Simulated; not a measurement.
What PBEsol and HSE06 cost for AlC128

The system is a supercell of composition AlC128. A run at the HSE06 level (129 atoms, 1×1×1 shifted k mesh) needed 44 s, on one NVIDIA GB300 GPU and 8 threads of an Arm Neoverse V2. Every run below took under a minute.

Cell: 129 atoms, edges of 10.052 Å, angles of 60°, 5.57 Å³ per atom. Single point with forces, populations and analysis of states, run with an electronic-structure code. Settings: plane waves to 420 eV with PAW; a 1×1×1 shifted k mesh; spin-polarised; symmetry off. HSE06 took 44 s on one NVIDIA GB300 GPU and 8 threads of an Arm Neoverse V2. Result: largest force 0.403 eV/Å.

At one k point in this cell, the results of HSE06 may be off.

Starting cell: 129 atoms, edges of 10.052 Å, angles of 60°, 5.57 Å³ per atom. Its atoms' positions may differ from those above. Relaxation of the atoms, computed with an electronic-structure code. Further output: populations. Settings: plane waves to 420 eV with PAW; a 1×1×1 shifted k mesh; spin-polarised; symmetry off. PBEsol took 36 s on one NVIDIA GB300 GPU and 8 threads of an Arm Neoverse V2. Result: gap 0.35 eV, net moment 1.00 μB.

The HSE06 run was launched with:
    dft run in.yaml --threads 8 --pin off --max-ram 118750MiB --runs-dir r --events-out ev --progress --plain --backend cuda --devices 0,

Times are wall-clock times, each measured once on a shared host, where other jobs can slow it. Other jobs may have used the GPU too. The times of the program are those of a development build of December 2026. With spin, its times can include a search for a lower state. Gaps lie between the cell's highest filled and lowest empty level on the k mesh. The 1×1×1 mesh is coarse, and a denser one would cost more. Some runs may not have reached the lowest state. Results belong to these settings; their convergence is not shown here.
